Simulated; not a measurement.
# What PBE and CCSD(T) cost for CH3BFO

CH3BFO has 7 atoms, and is taken here as neutral and with spin multiplicity 2. A run at the CCSD(T)/def2-SVP level (71 basis functions) needed 14 s, on 1 thread of an Arm Neoverse V2.

Neighbour distances include: C–F 1.39 Å, C–O 1.38 Å, B–C 1.58 Å, O–H 0.96 Å. Single points, computed with an electronic-structure code. Settings: def2-SVP (71 functions); unrestricted. Each run used 1 thread of an Arm Neoverse V2.

| Method | Energy (hartree) | Correlation energy (hartree) | Wall time | Notes |
| --- | --- | --- | --- | --- |
| PBE | −239.25657 | – | 2.2 s |  |
| HF | −238.31767 | – | 0.70 s |  |
| B3LYP | −239.52929 | – | 3.6 s |  |
| ωB97M-V | −239.43785 | – | 15 s |  |
| MP2 | −238.87698 | −0.55931 | 0.82 s | 4 frozen orbitals |
| CCSD(T) | −238.92083 | −0.60315 | 14 s | 4 frozen orbitals |

No ratio to PBE is drawn for the higher levels, because of different settings or searches for a lower state. MP2 gives 93 % of the correlation energy of CCSD(T).

The CCSD(T) run was launched with `dft run in.yaml --threads 1 --pin off --max-ram 3480MiB --events-out events.jsonl --progress --plain --runs-dir runs`.

Each time is the wall time of a single run on a shared host, where other jobs can slow it. The program was a development build of December 2026, and later builds may differ in speed. Unless noted, its times include a search for a lower state from other starts. The results hold for the settings shown, and need not be converged.
